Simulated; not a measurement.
# The cost of calculations on TaSb2

The system is a crystal of composition TaSb2. A relaxation of cell and atoms at the r²SCAN level (6 atoms, 4×4×4 k mesh) finished in 88 s, on 1 thread of an Arm Neoverse V2.

Starting cell: 6 atoms, space group Pn-3m, edges of 5.260 Å, angles of 90°, 24.25 Å³ per atom. Relaxations of cell and atoms, computed with an electronic-structure code. Settings: a 4×4×4 k mesh; no spin polarisation. Each run used 1 thread of an Arm Neoverse V2.
- PBE (plane waves to 420 eV with PAW): 40 s; relaxed volume 37.00 Å³/atom, no gap
- r²SCAN (plane waves to 500 eV with PAW): 88 s; relaxed volume 36.68 Å³/atom, no gap

No cost ratio is given, since the runs differ in settings.

The r²SCAN run was launched with `dft run input.yaml --threads 1 --pin off --max-ram 3072MiB --backend cpu --events-out ev --progress --plain --runs-dir out`.

Times are wall-clock times, each measured once on a shared host, where other jobs can slow it. The times of the program are those of a development build of December 2026. The results hold for the settings shown, and need not be converged.
